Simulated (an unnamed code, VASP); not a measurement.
The cost of calculations on Ca2GeSb2

The system is a crystal of composition Ca2GeSb2. A relaxation of cell and atoms at the r²SCAN+rVV10 level (10 atoms, 6×6×6 k mesh) needed 4.9 min in the unnamed code, on 2 threads of an AMD EPYC 7R13 (Zen 3).

Starting cell: 10 atoms, space group Ibam, edges of 8.070 Å, angles of 131.4°, 71.4° and 131.1°, 29.08 Å³ per atom. Relaxation of cell and atoms, computed with the unnamed code. Further output: fields on a grid. Settings: plane waves to 500 eV with PAW; a 6×6×6 k mesh; no spin polarisation. r²SCAN+rVV10 took 4.9 min on 2 threads of an AMD EPYC 7R13 (Zen 3). Result: relaxed volume 29.72 Å³/atom, no gap.

The cell is the same as at the start above. Single point with forces and stress, run with VASP 6.6.1. Settings: plane waves to 500 eV with PAW (Ca_sv, Ge_d, Sb); a 4×4×4 k mesh; no spin polarisation; PBEsol. Result: no gap, pressure 0.1 GPa, largest force 0.011 eV/Å.

The r²SCAN+rVV10 run was launched with:
    dft run input.yaml --threads 2 --pin off --max-ram 18432MiB --backend cpu --events-out ev --progress --plain --runs-dir out

Times are wall-clock times, each measured once on a shared host, where other jobs can slow it. The unnamed code was a development build of December 2026, and later builds may differ in speed. Results belong to these settings; their convergence is not shown here.
